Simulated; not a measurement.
What LDA and RPA@PBE cost for C2H9B5

C2H9B5 has 16 atoms, and is taken here with a charge of −2 and with spin multiplicity 1. A run at the RPA@PBE/def2-TZVPD level (340 basis functions) took 17 s, on 4 threads of an Arm Neoverse V2, building on an earlier run. Every run below took under five minutes.

Neighbour distances include: C–C 1.54 Å, B–C 1.62 Å, B–B 1.68 to 1.85 Å, C–H 1.10 to 1.12 Å. Single points, run with an electronic-structure code. Settings: def2-TZVPD (340 functions); no search from other starts; started from an earlier run. Each run used 4 threads of an Arm Neoverse V2.

Method     Energy (hartree)  Correlation energy (hartree)  HOMO–LUMO gap (eV)  Wall time  Notes
LDA        −203.67459        –                             0.96                3.0 s
revPBE-D4  −205.83767        –                             0.82                6.0 s
r²SCAN-D4  −205.71040        –                             1.20                9.5 s
PBE0-D4    −205.57760        –                             1.97                7.0 s
ωB97M-V    −205.71177        –                             4.45                66 s
MP2        −205.18614        −0.94930                      –                   9.5 s      7 frozen orbitals
RPA@PBE    −205.76060        −1.58143                      –                   17 s       7 frozen orbitals

No ratio to LDA is drawn for the higher levels, because of a start from an earlier run. The highest filled level lies above zero in at least one run, where the extra charge is then held only by the finite basis.

The RPA@PBE run was launched with:
    dft run in.yaml --threads 4 --pin off --events-out ev --progress --plain --max-ram 4787MiB

Times are wall-clock times, each measured once on a host shared with other jobs, which makes it rough. The times of the program are those of a development build of December 2026. Results belong to these settings; their convergence is not shown here.
